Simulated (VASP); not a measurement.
The cost of calculations on LaCdH3

The system is a crystal of composition LaCdH3. A run at the r²SCAN level (5 atoms, 5×5×5 k mesh) finished in 73 s in VASP, with 1 MPI rank on an Intel Xeon Platinum 8481C (Sapphire Rapids).

Cell: 5 atoms, space group Pm-3m, edges of 4.018 Å, angles of 90°, 12.97 Å³ per atom. Single points, run with VASP 6.6.1. Settings: a 5×5×5 k mesh; no spin polarisation.

Method  Basis                    Gap (eV)  Pressure (GPa)  Wall time  Hardware                                                 Notes
PBEsol  PAW (Cd, H, La), 500 eV  none      −1.4            22 s       1 MPI rank, Intel Xeon Platinum 8481C (Sapphire Rapids)  also fields on a grid
revPBE  PAW (Cd, H, La), 500 eV  none      3.5             11 s       1 MPI rank, Intel Xeon Platinum 8488C (Sapphire Rapids)
r²SCAN  PAW (Cd, H, La), 550 eV  none      1.5             73 s       1 MPI rank, Intel Xeon Platinum 8481C (Sapphire Rapids)

No ratio to PBEsol is drawn for r²SCAN, since the runs differ in settings. The time of r²SCAN includes a first step with PBE, which took 16 s.

Each step of the r²SCAN run was launched with:
    mpirun -np 1 vasp_std > vasp.out

Each time is the wall time of a single run on a host shared with other jobs, which makes it rough. The results hold for the settings shown, and need not be converged.
